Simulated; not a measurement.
Timings for SiH2SeS: PBE, CCSD(T) and more

SiH2SeS (SMILES [SiH2]1S[Se]1) has 5 atoms, and is taken here as neutral and with spin multiplicity 1. A run at the CCSD(T)/def2-TZVPP level (160 basis functions) needed 13 s, on 2 threads of an Arm Neoverse V1. Every run below took under a minute.

Neighbour distances: Se–S 2.29 Å, Si–Se 2.24 Å, Si–S 2.10 Å, Si–H 1.48 Å. Single points, run with an electronic-structure code. Settings: def2-TZVPP (160 functions). Each run used 2 threads of an Arm Neoverse V1.

Method     Energy (hartree)  Correlation energy (hartree)  HOMO–LUMO gap (eV)  Wall time  Notes
PBE-D4     −3089.82482       –                             –                   1.6 s
r²SCAN-D4  −3090.43477       –                             –                   4.2 s
B3LYP-D4   −3090.57727       –                             –                   3.0 s
PBE0-D4    −3089.95900       –                             4.29                3.0 s
ωB97M-V    −3090.31879       –                             –                   9.5 s
CCSD(T)    −3088.13989       −0.61331                      –                   13 s       19 frozen orbitals

With matching settings and hardware, r²SCAN-D4 took about 2.6 times as long as PBE-D4, ωB97M-V about 5.8 times and CCSD(T) about 7.9 times.

The CCSD(T) run was launched with:
    dft run in.yaml --threads 2 --pin off --events-out ev --progress --plain --max-ram 4352MiB

Times are wall-clock times, each measured once on a host shared with other jobs, which makes it rough. The program was a development build of December 2026, and later builds may differ in speed. Unless noted, its times include a search for a lower state from other starts. The results hold for the settings shown, and need not be converged.
